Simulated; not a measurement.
Cr3P3 at 8 levels of theory: results, times and hardware

Cr3P3 has 6 atoms, and is taken here as neutral and with spin multiplicity 2. A run at the RPA@PBE/def2-TZVP level (246 basis functions) needed 25 s, on 4 threads of an Arm Neoverse V2, building on an earlier run. Every run below took under five minutes.

Neighbour distances: Cr–Cr 2.63 to 2.79 Å, Cr–P 2.26 to 2.65 Å, P–P 2.14 Å. Single points, computed with an electronic-structure code. Settings: unrestricted; no search from other starts. Each one ran with 4 threads of an Arm Neoverse V2.

Method       Basis                        Energy (hartree)  Correlation energy (hartree)  Dipole (D)  Wall time  Notes
PBE          def2-mTZVPP (180 functions)  −4156.41454       –                             –           14 s
B97M-V       def2-TZVP (246 functions)    −4156.54655       –                             –           62 s       started from an earlier run
r²SCAN-D4    def2-TZVP (246 functions)    −4157.43168       –                             –           60 s       started from an earlier run
PBE0-D3(BJ)  def2-mTZVP (165 functions)   −4156.50364       –                             1.05        35 s       also forces
r²SCAN0-D4   def2-TZVP (246 functions)    −4157.29565       –                             –           58 s       started from an earlier run
B2PLYP       def2-TZVP (246 functions)    −4156.53928       –                             –           43 s       30 frozen orbitals; started from an earlier run
MP2          def2-TZVP (246 functions)    −4153.72541       −1.54417                      –           19 s       30 frozen orbitals; started from an earlier run
RPA@PBE      def2-TZVP (246 functions)    −4154.45902       −2.81180                      –           25 s       30 frozen orbitals; started from an earlier run

No ratio to PBE/def2-mTZVPP is drawn for the higher levels, since the runs differ in settings. ⟨S²⟩ of the unrestricted determinant reaches 9.04, against 0.75 for a pure spin state.

The RPA@PBE/def2-TZVP run was launched with:
    dft run in.yaml --threads 4 --pin off --events-out ev --progress --plain --max-ram 8704MiB

Times are wall-clock times, each measured once on a shared host, where other jobs can slow it. The program was a development build of December 2026, and later builds may differ in speed. Results belong to these settings; their convergence is not shown here.
